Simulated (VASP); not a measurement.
# How long does r²SCAN take for CmGe?

The system is a crystal of composition CmGe. A run at the r²SCAN level (4 atoms, 10×10×5 k mesh) finished in 82 min in VASP, with 1 MPI rank on an AMD EPYC (Zen 5).

Cell: 4 atoms, space group Fm-3m, edges of 4.215, 4.215 and 8.430 Å, angles of 60°, 26.47 Å³ per atom. Single points with populations and fields on a grid, computed with VASP 6.6.1. Settings: a 10×10×5 k mesh; spin-polarised.

| Method | Basis | Gap (eV) | Pressure (GPa) | Wall time | Hardware |
| --- | --- | --- | --- | --- | --- |
| LDA | PAW (Cm, Ge_d), 500 eV | none | −6.1 | 33 min | 1 MPI rank, Intel Xeon |
| PBEsol | PAW (Cm, Ge_d), 500 eV | none | −3.9 | 16 min | 1 MPI rank, Intel Xeon |
| r²SCAN | PAW (Cm, Ge_d), 800 eV | none | −0.5 | 82 min | 1 MPI rank, AMD EPYC (Zen 5) |

No ratio to LDA is drawn for r²SCAN, since the runs differ in hardware and settings. The time of r²SCAN includes a first step with PBE, which took 32 min.

Each step of the r²SCAN run was launched with `mpirun -np 1 vasp_std > vasp.out`.

Times are wall-clock times, each measured once on a host shared with other jobs, which makes it rough. Some runs may not have reached the lowest state. The results hold for the settings shown, and need not be converged.
